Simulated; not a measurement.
# CH2CaMgSi: results and run times by method

CH2CaMgSi has 6 atoms, and is taken here as neutral and with spin multiplicity 1. A run at the r²SCAN-D4/def2-SVP level (84 basis functions) finished in 3.3 s, on 1 thread of an Intel Xeon Platinum 8375C (Ice Lake).

Neighbour distances include: Ca–Si 2.80 Å, Ca–Mg 3.30 Å, Ca–C 2.37 Å, Mg–Si 2.77 Å. Single points, computed with an electronic-structure code. Each one ran with 1 thread of an Intel Xeon Platinum 8375C (Ice Lake).

| Method | Basis | Energy (hartree) | Wall time | Notes |
| --- | --- | --- | --- | --- |
| r²SCAN-D4 | def2-SVP (84 functions) | −1205.95299 | 3.3 s | no search from other starts |
| HF | STO-3G (38 functions) | −1191.01063 | 0.32 s |  |

No ratio is drawn from the two times, since the runs differ in settings.

The r²SCAN-D4/def2-SVP run was launched with `dft run input.yaml --threads 1 --pin off --max-ram 2610MiB --events-out events.jsonl --progress --plain --runs-dir runs`.

Times are wall-clock times, each measured once on a shared host, where other jobs can slow it. The program was a development build of December 2026, and later builds may differ in speed. Unless noted, its times include a search for a lower state from other starts. Results belong to these settings; their convergence is not shown here.
